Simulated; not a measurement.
# C2H2AlLiO at 3 levels of theory: results, times and hardware

C2H2AlLiO (SMILES [Li][O][AlH][C]#C) has 7 atoms, and is taken here as neutral and with spin multiplicity 1. A run at the CCSD(T)/def2-TZVP level (156 basis functions) took 36 s, on 2 threads of an Intel Xeon at 2.5 GHz (Skylake/Cascade Lake). Every run below took under a minute.

Neighbour distances include: Al–O 1.67 Å, Al–C 1.94 Å, C–C 1.22 Å, Li–O 1.62 Å. Single points, computed with an electronic-structure code. Each one ran with 2 threads of an Intel Xeon at 2.5 GHz (Skylake/Cascade Lake).
- PBE0 (def2-TZVPD, 192 functions; also forces): 11 s; energy −402.37884 hartree, HOMO–LUMO gap 5.73 eV, dipole 6.76 D
- CCSD(T) (def2-TZVP, 156 functions; 8 frozen orbitals): 36 s; energy −401.94207 hartree, correlation energy −0.69806 hartree

No cost ratio is given, since the runs differ in settings.

Another geometry was used too. Neighbour distances include: Al–O 1.64 Å, Al–C 1.96 Å, C–C 1.21 Å, Li–O 1.60 Å. Single point, computed with an electronic-structure code. Settings: def2-SVP (79 functions); no search from other starts. r²SCAN-D4 took 2.1 s on 2 threads of an Intel Xeon at 2.5 GHz (Skylake/Cascade Lake). Result: energy −402.30353 hartree, HOMO–LUMO gap 4.53 eV.

The CCSD(T)/def2-TZVP run was launched with `dft run input.yaml --threads 2 --pin off --max-ram 4350MiB --events-out events.jsonl --progress --plain --runs-dir runs`.

Each time is the wall time of a single run on a shared host, where other jobs can slow it. The program was a development build of December 2026, and later builds may differ in speed. Unless noted, its times include a search for a lower state from other starts. The results hold for the settings shown, and need not be converged.
